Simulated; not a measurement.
# How long does RPA@HF take for C9H5NO4Os?

C9H5NO4Os has 20 atoms, and is taken here with a charge of +1 and with spin multiplicity 2. A run at the RPA@HF/def2-TZVPP level (560 basis functions) finished in 12 s, on one NVIDIA H100 GPU and 11 threads of an AMD EPYC 7R13 (Zen 3). Every run below took under a minute.

Neighbour distances include: Os–N 2.19 Å, Os–C 1.89 to 1.94 Å, C–O 1.14 to 1.15 Å, C–N 1.34 Å. Single point, computed with an electronic-structure code. Settings: def2-TZVPP (560 functions); unrestricted; core potential. RPA@HF (14 frozen orbitals) took 12 s on one NVIDIA H100 GPU and 11 threads of an AMD EPYC 7R13 (Zen 3). Result: energy −790.93576 hartree, correlation energy −3.30699 hartree.

⟨S²⟩ of the unrestricted determinant reaches 1.08, against 0.75 for a pure spin state.

Another geometry was used too. Neighbour distances include: Os–N 2.01 Å, Os–C 1.74 to 1.79 Å, C–O 1.05 to 1.06 Å, C–N 1.23 Å. The geometry need not be a minimum. Single point with forces, computed with an electronic-structure code. Settings: def2-TZVPD (618 functions); restricted open-shell; core potential. SVWN5 took 10 s on one NVIDIA H100 GPU and 11 threads of an AMD EPYC 7R13 (Zen 3). Result: energy −786.39713 hartree.

The RPA@HF/def2-TZVPP run was launched with `dft run in.yaml --threads 11 --pin off --events-out ev --progress --plain --max-ram 166912MiB --backend cuda --devices 0, --max-vram 75GiB`.

Times are wall-clock times, each measured once on a host shared with other jobs, which makes it rough. The program was a development build of December 2026, and later builds may differ in speed. Unless noted, its times include a search for a lower state from other starts. Results belong to these settings; their convergence is not shown here.
